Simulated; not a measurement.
# How long does PBE0 take for C3H13BSSi?

C3H13BSSi (SMILES C[BH2-][S+]([SiH3])CC) has 19 atoms, and is taken here as neutral and with spin multiplicity 3, which need not be its ground state. A run at the PBE0/def2-SVPD level (235 basis functions) needed 24 s, on 4 threads of an Arm Neoverse V2.

Neighbour distances include: Si–S 2.19 Å, C–S 1.85 Å, B–S 2.13 Å, C–C 1.52 Å. Single point, run with an electronic-structure code. Settings: def2-SVPD (235 functions); unrestricted. PBE0 took 24 s on 4 threads of an Arm Neoverse V2. Result: energy −833.70999 hartree.

Another geometry was used too. Neighbour distances include: Si–S 2.19 Å, C–S 1.83 Å, B–S 2.06 Å, C–C 1.52 Å. Single point, run with an electronic-structure code. Settings: def2-SVP (157 functions); unrestricted; no search from other starts. r²SCAN-D4 took 4.5 s on 4 threads of an Arm Neoverse V2. Result: energy −833.98762 hartree.

The PBE0/def2-SVPD run was launched with `dft run input.yaml --threads 4 --pin off --max-ram 7830MiB --events-out events.jsonl --progress --plain --runs-dir runs`.

Times are wall-clock times, each measured once on a host shared with other jobs, which makes it rough. The times of the program are those of a development build of December 2026. Unless noted, its times include a search for a lower state from other starts. The results hold for the settings shown, and need not be converged.
